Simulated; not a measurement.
# C4H5BN2O: results and run times by method

C4H5BN2O (SMILES Bc1cn(C=O)cn1) has 13 atoms, and is taken here as neutral and with spin multiplicity 1. A run at the r²SCAN-D4/def2-SVP level (137 basis functions) needed 1.5 s, on 2 threads of an Intel Xeon 6975P-C (Granite Rapids). Every run below took under ten seconds.

Neighbour distances include: C–O 1.19 Å, C–N 1.28 to 1.39 Å, C–C 1.37 Å, B–C 1.53 Å. Single points, run with an electronic-structure code. Each one ran with 2 threads of an Intel Xeon 6975P-C (Granite Rapids).

| Method | Basis | Energy (hartree) | HOMO–LUMO gap (eV) | Wall time | Notes |
| --- | --- | --- | --- | --- | --- |
| r²SCAN-D4 | def2-SVP (137 functions) | −364.51055 | 3.76 | 1.5 s | no search from other starts |
| HF | STO-3G (45 functions) | −358.17539 | – | 0.20 s |  |

No cost ratio is given, since the runs differ in settings.

The r²SCAN-D4/def2-SVP run was launched with `dft run input.yaml --threads 2 --pin off --max-ram 5220MiB --events-out events.jsonl --progress --plain --runs-dir runs`.

Each time is the wall time of a single run on a host shared with other jobs, which makes it rough. The times of the program are those of a development build of December 2026. Unless noted, its times include a search for a lower state from other starts. The results hold for the settings shown, and need not be converged.
